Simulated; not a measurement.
# What PBE and r²SCAN cost for Cs3Re2B3Te

The system is a crystal of composition Cs3Re2B3Te. A run at the r²SCAN level (9 atoms, 6×6×4 k mesh) needed 40 s, on 1 thread of an Intel Xeon Platinum 8488C (Sapphire Rapids).

Cell: 9 atoms, space group P6mm, edges of 6.388, 6.388 and 7.703 Å, angles of 90°, 90° and 120°, 30.25 Å³ per atom. Single points with forces and stress, run with an electronic-structure code. Settings: a 6×6×4 k mesh; no spin polarisation. Each run used 1 thread of an Intel Xeon Platinum 8488C (Sapphire Rapids).
- PBE (plane waves to 420 eV with PAW): 21 s; no gap, pressure 0.0 GPa, largest force 0.024 eV/Å
- r²SCAN (plane waves to 500 eV with PAW): 40 s; no gap, pressure −0.8 GPa, largest force 0.243 eV/Å

No cost ratio is given, since the runs differ in settings.

The r²SCAN run was launched with `dft run input.yaml --threads 1 --pin off --max-ram 2560MiB --backend cpu --events-out ev --progress --plain --runs-dir out`.

Each time is the wall time of a single run on a host shared with other jobs, which makes it rough. The times of the program are those of a development build of December 2026. Results belong to these settings; their convergence is not shown here.
